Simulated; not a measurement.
# The cost of calculations on SiSCl2F

SiSCl2F (SMILES F[Si]([S])(Cl)Cl) has 5 atoms, and is taken here as neutral and with spin multiplicity 4, which need not be its ground state. A run at the CCSD(T)/cc-pVDZ level (86 basis functions) needed 72 s, on 1 thread of an Arm Neoverse V2.

Neighbour distances: Si–Cl 2.02 Å, Si–S 2.09 Å, Si–F 1.58 Å. Single points, run with an electronic-structure code. Settings: cc-pVDZ (86 functions); unrestricted. Each run used 1 thread of an Arm Neoverse V2.

| Method | Energy (hartree) | Correlation energy (hartree) | Wall time | Notes |
| --- | --- | --- | --- | --- |
| BLYP | −1707.83610 | – | 21 s |  |
| PBE | −1707.07229 | – | 24 s |  |
| r²SCAN | −1707.70337 | – | 55 s |  |
| HF | −1704.84246 | – | 17 s |  |
| B3LYP | −1707.90738 | – | 26 s |  |
| BHLYP | −1707.81231 | – | 34 s |  |
| PBE0 | −1707.19851 | – | 24 s |  |
| MP2 | −1705.47463 | −0.63218 | 11 s | 21 frozen orbitals |
| CCSD(T) | −1705.53573 | −0.69327 | 72 s | 21 frozen orbitals |

No ratio to PBE is drawn for the higher levels, because of different settings or searches for a lower state. MP2 gives 91 % of the correlation energy of CCSD(T).

The CCSD(T) run was launched with `dft run input.yaml --threads 1 --pin off --max-ram 2610MiB --events-out events.jsonl --progress --plain --runs-dir runs`.

Times are wall-clock times, each measured once on a shared host, where other jobs can slow it. The times of the program are those of a development build of December 2026. Unless noted, its times include a search for a lower state from other starts. Results belong to these settings; their convergence is not shown here.
